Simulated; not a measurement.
# The cost of calculations on Al2Cl4F2

Al2Cl4F2 (SMILES [F][Al-]([F])([Cl])[Cl+][Al-]([Cl])=[Cl+]) has 8 atoms, and is taken here as neutral and with spin multiplicity 1. A run at the r²SCAN-D4/def2-SVP level (136 basis functions) needed 4.5 s, on 2 threads of an AMD EPYC 7R43 (Zen 3).

Neighbour distances: Al–Cl 2.01 to 2.26 Å, Al–F 1.66 Å. Single points, computed with an electronic-structure code. Each one ran with 2 threads of an AMD EPYC 7R43 (Zen 3).
- r²SCAN-D4 (def2-SVP, 136 functions; no search from other starts): 4.5 s; energy −2524.64073 hartree, HOMO–LUMO gap 5.42 eV
- HF (STO-3G, 64 functions): 0.85 s; energy −2492.87667 hartree

No ratio is drawn from the two times, since the runs differ in settings.

The r²SCAN-D4/def2-SVP run was launched with `dft run input.yaml --threads 2 --pin off --max-ram 6090MiB --events-out events.jsonl --progress --plain --runs-dir runs`.

Each time is the wall time of a single run on a shared host, where other jobs can slow it. The times of the program are those of a development build of December 2026. Unless noted, its times include a search for a lower state from other starts. Results belong to these settings; their convergence is not shown here.
